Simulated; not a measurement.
# How long does r²SCAN take for CuSO4?

The system is a periodic cell of composition CuSO4. A relaxation of cell and atoms at the r²SCAN level (24 atoms, 4×6×8 k mesh) needed 17 min, on 8 threads of an Arm Neoverse N1.

Starting cell: 24 atoms, space group Pnma, edges of 8.396, 6.676 and 4.827 Å, angles of 90°, 11.27 Å³ per atom. Relaxations of cell and atoms, computed with an electronic-structure code. Settings: no spin polarisation.

| Method | Basis | k mesh | Relaxed volume (Å³/atom) | Gap (eV) | Wall time | Hardware | Notes |
| --- | --- | --- | --- | --- | --- | --- | --- |
| PBE | PAW (an earlier set), 420 eV | 4×4×4 | 12.02 | none | 57 s | 8 threads, Intel Xeon Platinum 8259CL (Cascade Lake) |  |
| PBEsol | PAW (an earlier set), 420 eV | 4×4×4 | 11.39 | none | 69 s | 8 threads, Intel Xeon Platinum 8259CL (Cascade Lake) |  |
| r²SCAN | PAW (an earlier set), 500 eV | 4×6×8 | 11.44 | none | 17 min | 8 threads, Arm Neoverse N1 | also fields on a grid |

No ratio to PBE is drawn for r²SCAN, since the runs differ in hardware and settings.

The r²SCAN run was launched with `dft run input.yaml --threads 8 --pin off --max-ram 22528MiB --backend cpu --events-out ev --progress --plain --runs-dir out`.

Times are wall-clock times, each measured once on a shared host, where other jobs can slow it. The program was a development build of December 2026, and later builds may differ in speed. The results hold for the settings shown, and need not be converged.
